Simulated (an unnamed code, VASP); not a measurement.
# The cost of calculations on YWSb3

The system is a crystal of composition YWSb3. A relaxation of cell and atoms at the r²SCAN+rVV10 level (10 atoms, 4×6×4 k mesh) took 3.6 min in the unnamed code, on 4 threads of an Arm Neoverse V1.

Starting cell: 10 atoms, space group P2_1/m, edges of 10.052, 3.667 and 7.628 Å, angles of 90°, 126.4° and 90°, 22.63 Å³ per atom. Relaxation of cell and atoms, run with the unnamed code. Further output: fields on a grid. Settings: plane waves to 500 eV with PAW; a 4×6×4 k mesh; no spin polarisation. r²SCAN+rVV10 took 3.6 min on 4 threads of an Arm Neoverse V1. Result: relaxed volume 23.06 Å³/atom, no gap.

The cell is the same as at the start above. Single point with forces and stress, computed with VASP 6.6.1. Settings: plane waves to 500 eV with PAW (Sb, W_sv, Y_sv); a 4×6×2 k mesh; no spin polarisation; PBEsol with 1 MPI rank on an Intel Xeon (Emerald Rapids). Result: no gap, pressure 0.1 GPa, largest force 0.016 eV/Å.

The r²SCAN+rVV10 run was launched with `dft run input.yaml --threads 4 --pin off --max-ram 4608MiB --backend cpu --events-out ev --progress --plain --runs-dir out`.

Each time is the wall time of a single run on a host shared with other jobs, which makes it rough. The times of the unnamed code are those of a development build of December 2026. The 4×6×2 mesh is coarse, and a denser one would cost more. Results belong to these settings; their convergence is not shown here.
